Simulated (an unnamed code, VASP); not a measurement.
# W17Si36 at 2 levels of theory: results, times and hardware

The system is a supercell of composition W17Si36. A relaxation of the atoms at the r²SCAN level (53 atoms, 4×4×4 k mesh) needed 2.2 min in the unnamed code, on 8 threads of an Intel Xeon 6975P-C (Granite Rapids).

Starting cell: 53 atoms, edges of 9.635, 9.635 and 7.804 Å, angles of 90°, 13.67 Å³ per atom. Relaxation of the atoms, computed with the unnamed code. Further output: fields on a grid. Settings: plane waves to 500 eV with PAW; a 4×4×4 k mesh; no spin polarisation. r²SCAN took 2.2 min on 8 threads of an Intel Xeon 6975P-C (Granite Rapids). Result: no gap.

Another structure of this composition, at the start: 53 atoms, edges of 9.641, 9.641 and 7.830 Å, angles of 90°, 13.73 Å³ per atom. Relaxation of the atoms, run with VASP 6.6.1. Settings: plane waves to 520 eV with PAW (Si, W_sv); a 3×3×3 k mesh; no spin polarisation; PBE with 8 MPI ranks on an Intel Xeon 6975P-C (Granite Rapids). Result: no gap.

The r²SCAN run was launched with `dft run input.yaml --threads 8 --pin off --max-ram 26624MiB --backend cpu --events-out ev --progress --plain --runs-dir out`.

Each time is the wall time of a single run on a shared host, where other jobs can slow it. The times of the unnamed code are those of a development build of December 2026. The results hold for the settings shown, and need not be converged.
